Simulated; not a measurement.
# AlBH4OF at 6 levels of theory: results, times and hardware

AlBH4OF has 8 atoms, and is taken here with a charge of +1 and with spin multiplicity 1. A run at the CCSD(T)/def2-TZVPP level (191 basis functions) finished in 43 s, on 2 threads of an Arm Neoverse V2.

Neighbour distances include: Al–O 1.90 Å, Al–B 2.17 Å, B–F 1.32 Å, Al–H 1.56 Å. Single points, run with an electronic-structure code. Settings: def2-TZVPP (191 functions). Each run used 2 threads of an Arm Neoverse V2.

| Method | Energy (hartree) | Correlation energy (hartree) | HOMO–LUMO gap (eV) | Wall time | Notes |
| --- | --- | --- | --- | --- | --- |
| PBE-D4 | −444.27688 | – | – | 1.6 s |  |
| r²SCAN-D4 | −444.50863 | – | – | 3.5 s |  |
| B3LYP-D4 | −444.67346 | – | – | 2.6 s |  |
| PBE0-D4 | −444.30810 | – | 5.28 | 2.4 s |  |
| ωB97M-V | −444.55361 | – | – | 7.5 s |  |
| CCSD(T) | −443.85485 | −0.70355 | – | 43 s | 8 frozen orbitals |

At the same numerical settings on the same kind of machine, r²SCAN-D4 took about 2.2 times as long as PBE-D4, ωB97M-V about 4.7 times and CCSD(T) about 27 times.

The CCSD(T) run was launched with `dft run in.yaml --threads 2 --pin off --events-out ev --progress --plain --max-ram 4352MiB`.

Each time is the wall time of a single run on a host shared with other jobs, which makes it rough. The times of the program are those of a development build of December 2026. Unless noted, its times include a search for a lower state from other starts. Results belong to these settings; their convergence is not shown here.
